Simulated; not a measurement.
# Ge48CH19Cl: results and run times by method

The system is a slab of composition Ge48CH19Cl. A run at the HSE06-D3(BJ) level (69 atoms, 1×1×1 k mesh) took 11 min, on 8 threads of an Intel Xeon at 2.5 GHz (Skylake/Cascade Lake).

Cell: 69 atoms, edges of 11.316, 11.316 and 23.742 Å, angles of 90°. Single points, computed with an electronic-structure code. Settings: a 1×1×1 k mesh; no spin polarisation.

| Method | Basis | Gap (eV) | Largest force (eV/Å) | Wall time | Hardware | Notes |
| --- | --- | --- | --- | --- | --- | --- |
| PBE | PAW, 420 eV | 0.52 | 0.263 | 29 s | 8 threads, Intel Xeon at 2.5 GHz (Skylake/Cascade Lake) | also forces |
| revPBE-D3(BJ) | PAW, 420 eV | 0.55 | 0.229 | 28 s | 8 threads, Intel Xeon at 2.5 GHz (Skylake/Cascade Lake) | also forces |
| r²SCAN | PAW, 500 eV | 0.70 | 0.342 | 1.9 min | 8 threads, Intel Xeon at 2.5 GHz (Skylake/Cascade Lake) | also forces |
| HSE06-D3(BJ) | PAW, 420 eV | 1.06 | – | 11 min | 8 threads, Intel Xeon at 2.5 GHz (Skylake/Cascade Lake) |  |
| HSE06-D3(BJ) | PAW, 420 eV | 1.06 | – | 21 s | 1 × NVIDIA H100 + 4 threads, AMD EPYC 7R13 (Zen 3) |  |

No ratio to PBE is drawn for r²SCAN, HSE06-D3(BJ) (CPU) or HSE06-D3(BJ) (GPU), since the runs differ in hardware or settings. The gap is 0.54 eV wider with HSE06-D3(BJ) (CPU) than with PBE.

The HSE06-D3(BJ) (CPU) run was launched with `dft run input.yaml --threads 8 --pin off --max-ram 15360MiB --backend cpu --events-out ev --progress --plain --runs-dir out`.

Times are wall-clock times, each measured once on a shared host, where other jobs can slow it. Other jobs may have used the GPU too. The times of the program are those of a development build of December 2026. Gaps lie between the cell's highest filled and lowest empty level on the k mesh. The results hold for the settings shown, and need not be converged.
